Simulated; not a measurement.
# The cost of calculations on CH6Sn2

CH6Sn2 has 9 atoms, and is taken here as neutral and with spin multiplicity 1. A run at the CCSD(T)/def2-SVP level (96 basis functions) needed 20 s, on 1 thread of an Arm Neoverse V1. Every run below took under a minute.

Neighbour distances: Sn–Sn 3.17 Å, Sn–C 2.21 Å, Sn–H 1.78 to 1.98 Å, C–H 1.10 Å. Single points, computed with an electronic-structure code. Settings: core potential. Each one ran with 1 thread of an Arm Neoverse V1.
- PBE0 (def2-TZVPD, 203 functions; also forces): 15 s; energy −470.26525 hartree, HOMO–LUMO gap 4.02 eV, dipole 0.41 D
- MP2 (def2-TZVPP, 215 functions; 9 frozen orbitals): 11 s; energy −468.88394 hartree, correlation energy −0.84085 hartree
- CCSD(T) (def2-SVP, 96 functions; 9 frozen orbitals): 20 s; energy −468.41344 hartree, correlation energy −0.43300 hartree

No ratio to PBE0/def2-TZVPD is drawn for MP2/def2-TZVPP or CCSD(T)/def2-SVP, since the runs differ in settings.

The CCSD(T)/def2-SVP run was launched with `dft run input.yaml --threads 1 --pin off --max-ram 2610MiB --events-out events.jsonl --progress --plain --runs-dir runs`.

Each time is the wall time of a single run on a host shared with other jobs, which makes it rough. The program was a development build of December 2026, and later builds may differ in speed. Unless noted, its times include a search for a lower state from other starts. Results belong to these settings; their convergence is not shown here.
